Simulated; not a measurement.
# How long does CCSD(T) take for CFLiO?

CFLiO has 4 atoms, and is taken here with a charge of −1 and with spin multiplicity 2. A run at the CCSD(T)/def2-SVPD level (78 basis functions) took 38 s, on 1 thread of an AMD EPYC (Zen 3). Every run below took under a minute.

Neighbour distances: C–O 1.22 Å, Li–F 1.68 Å, Li–O 2.01 Å, Li–C 2.27 Å. Single points, computed with an electronic-structure code. Settings: unrestricted. Hardware for each run: 1 thread of an AMD EPYC (Zen 3).

| Method | Basis | Energy (hartree) | Correlation energy (hartree) | Wall time | Notes |
| --- | --- | --- | --- | --- | --- |
| PBE0 | def2-TZVPD (134 functions) | −220.60713 | – | 18 s | also forces |
| MP2 | def2-TZVPPD (139 functions) | −220.44556 | −0.67948 | 25 s | 3 frozen orbitals |
| CCSD(T) | def2-SVPD (78 functions) | −220.07194 | −0.55722 | 38 s | 3 frozen orbitals |

No ratio to PBE0/def2-TZVPD is drawn for MP2/def2-TZVPPD or CCSD(T)/def2-SVPD, since the runs differ in settings. The highest filled level lies above zero in at least one run, where the extra charge is then held only by the finite basis.

Another geometry was used too. Neighbour distances: C–O 1.25 Å, Li–F 1.63 Å, Li–O 1.90 Å, Li–C 2.00 Å. Single point, computed with an electronic-structure code. Settings: def2-SVPD (78 functions); unrestricted; no search from other starts. r²SCAN-D4 took 6.3 s on 1 thread of an AMD EPYC (Zen 3). Result: energy −220.49199 hartree.

The CCSD(T)/def2-SVPD run was launched with `dft run input.yaml --threads 1 --pin off --max-ram 2610MiB --events-out events.jsonl --progress --plain --runs-dir runs`.

Each time is the wall time of a single run on a shared host, where other jobs can slow it. The times of the program are those of a development build of December 2026. Unless noted, its times include a search for a lower state from other starts. Results belong to these settings; their convergence is not shown here.
